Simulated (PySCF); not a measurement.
# What CAM-B3LYP and PBE0 cost for C5H8Se

C5H8Se (SMILES C=CC(=C)[Se]C) has 14 atoms, and is taken here as neutral and with spin multiplicity 1. A TDDFT calculation at the PBE0/def2-SVPD level (205 basis functions) took 41 s in PySCF, on 1 thread of an Intel Xeon Platinum 8488C (Sapphire Rapids). Every run below took under five minutes.

Neighbour distances: C–Se 1.94 to 1.96 Å, C–C 1.33 to 1.45 Å, C–H 1.08 to 1.09 Å. TDDFT calculation with polarisability and fields on a grid, computed with PySCF 2.14.0 (with in-house routines). Settings: def2-SVPD (205 functions); density fitting. PBE0 (6 singlets and 2 triplets) took 41 s on 1 thread of an Intel Xeon Platinum 8488C (Sapphire Rapids). Result: lowest singlet excitation 3.89 eV, HOMO–LUMO gap 5.04 eV.

Another geometry was used too. Neighbour distances: C–Se 1.92 to 1.95 Å, C–C 1.34 to 1.46 Å, C–H 1.09 to 1.10 Å. TDDFT calculation with polarisability, run with PySCF 2.14.0 (with in-house routines). Settings: def2-SVPD (205 functions); density fitting; continuum solvent, methanol. CAM-B3LYP (6 singlets) took 77 s on 1 thread of an Intel Xeon at 2.5 GHz. Result: lowest singlet excitation 4.43 eV, HOMO–LUMO gap 7.54 eV.

Times are wall-clock times, each measured once on a shared host, where other jobs can slow it. Results belong to these settings; their convergence is not shown here.
